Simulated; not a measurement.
# Timings for C4H5BO2: r²SCAN, CCSD(T) and more

C4H5BO2 (SMILES OC1=CBC=C1O) has 12 atoms, and is taken here as neutral and with spin multiplicity 1. A run at the CCSD(T)/def2-SVP level (123 basis functions) took 9.3 s, on 2 threads of an Intel Xeon 6975P-C (Granite Rapids). Every run below took under ten seconds.

Neighbour distances include: C–O 1.33 to 1.34 Å, C–C 1.34 to 1.52 Å, B–C 1.56 to 1.58 Å, O–H 0.96 to 0.97 Å. Single points, run with an electronic-structure code. Each run used 2 threads of an Intel Xeon 6975P-C (Granite Rapids).
- MP2 (def2-TZVPP, 287 functions; 7 frozen orbitals): 6.6 s; energy −330.06764 hartree, correlation energy −1.18760 hartree
- CCSD(T) (def2-SVP, 123 functions; 7 frozen orbitals): 9.3 s; energy −329.53471 hartree, correlation energy −1.03656 hartree

No ratio is drawn from the two times, since the runs differ in settings.

Another geometry was used too. Neighbour distances include: C–O 1.34 to 1.36 Å, C–C 1.34 to 1.50 Å, B–C 1.55 to 1.57 Å, O–H 0.96 to 0.97 Å. Single point, computed with an electronic-structure code. Settings: def2-SVP (123 functions); no search from other starts. r²SCAN-D4 took 1.4 s on 2 threads of an Intel Xeon 6975P-C (Granite Rapids). Result: energy −330.25642 hartree, HOMO–LUMO gap 2.08 eV.

The CCSD(T)/def2-SVP run was launched with `dft run input.yaml --threads 2 --pin off --max-ram 5220MiB --events-out events.jsonl --progress --plain --runs-dir runs`.

Each time is the wall time of a single run on a host shared with other jobs, which makes it rough. The times of the program are those of a development build of December 2026. Unless noted, its times include a search for a lower state from other starts. The results hold for the settings shown, and need not be converged.
